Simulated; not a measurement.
# What PBE and PBE0 cost for C5H5F3Zr

C5H5F3Zr has 14 atoms, and is taken here with a charge of −1 and with spin multiplicity 2. A run at the PBE0-D4/def2-SVP level (168 basis functions) needed 20 s, on 4 threads of an Arm Neoverse V2. Every run below took under a minute.

Neighbour distances: Zr–F 1.91 Å, Zr–C 2.51 to 2.52 Å, C–C 1.41 to 1.42 Å, C–H 1.09 Å. Single points, computed with an electronic-structure code. Settings: def2-SVP (168 functions); unrestricted; no search from other starts; core potential. Each one ran with 4 threads of an Arm Neoverse V2.
- PBE-D4 (started from an earlier run): 17 s; energy −539.50333 hartree
- PBE0-D4: 20 s; energy −539.49179 hartree
- r²SCAN0-D4 (started from an earlier run): 35 s; energy −539.69606 hartree

No ratio to PBE-D4 is drawn for PBE0-D4 or r²SCAN0-D4, because of different settings or a start from an earlier run. The highest filled level lies above zero in at least one run, where the extra charge is then held only by the finite basis.

The PBE0-D4 run was launched with `dft run in.yaml --threads 4 --pin off --events-out ev --progress --plain --max-ram 4787MiB`.

Each time is the wall time of a single run on a host shared with other jobs, which makes it rough. The program was a development build of December 2026, and later builds may differ in speed. The results hold for the settings shown, and need not be converged.
